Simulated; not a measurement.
# What r²SCAN and CCSD(T) cost for C4H6Br2

C4H6Br2 (SMILES CC(=CBr)CBr) has 12 atoms, and is taken here as neutral and with spin multiplicity 1. A run at the CCSD(T)/def2-SVP level (150 basis functions) took 45 s, on 4 threads of an Arm Neoverse V2. Every run below took under a minute.

Neighbour distances: C–Br 1.88 to 1.96 Å, C–C 1.34 to 1.50 Å, C–H 1.09 to 1.10 Å. Single points, run with an electronic-structure code. Hardware for each run: 4 threads of an Arm Neoverse V2.

| Method | Basis | Energy (hartree) | Correlation energy (hartree) | Wall time | Notes |
| --- | --- | --- | --- | --- | --- |
| MP2 | def2-TZVPP (304 functions) | −5301.05887 | −1.22473 | 11 s | 22 frozen orbitals |
| CCSD(T) | def2-SVP (150 functions) | −5300.11934 | −1.08867 | 45 s | 22 frozen orbitals |

No ratio is drawn from the two times, since the runs differ in settings.

Another geometry was used too. Neighbour distances: C–Br 1.89 to 1.98 Å, C–C 1.33 to 1.50 Å, C–H 1.08 to 1.09 Å. Single point, computed with an electronic-structure code. Settings: def2-SVP (150 functions); no search from other starts. r²SCAN-D4 took 2.1 s on 4 threads of an Arm Neoverse V2. Result: energy −5303.48421 hartree.

The CCSD(T)/def2-SVP run was launched with `dft run input.yaml --threads 4 --pin off --max-ram 7830MiB --events-out events.jsonl --progress --plain --runs-dir runs`.

Each time is the wall time of a single run on a shared host, where other jobs can slow it. The program was a development build of December 2026, and later builds may differ in speed. Unless noted, its times include a search for a lower state from other starts. The results hold for the settings shown, and need not be converged.
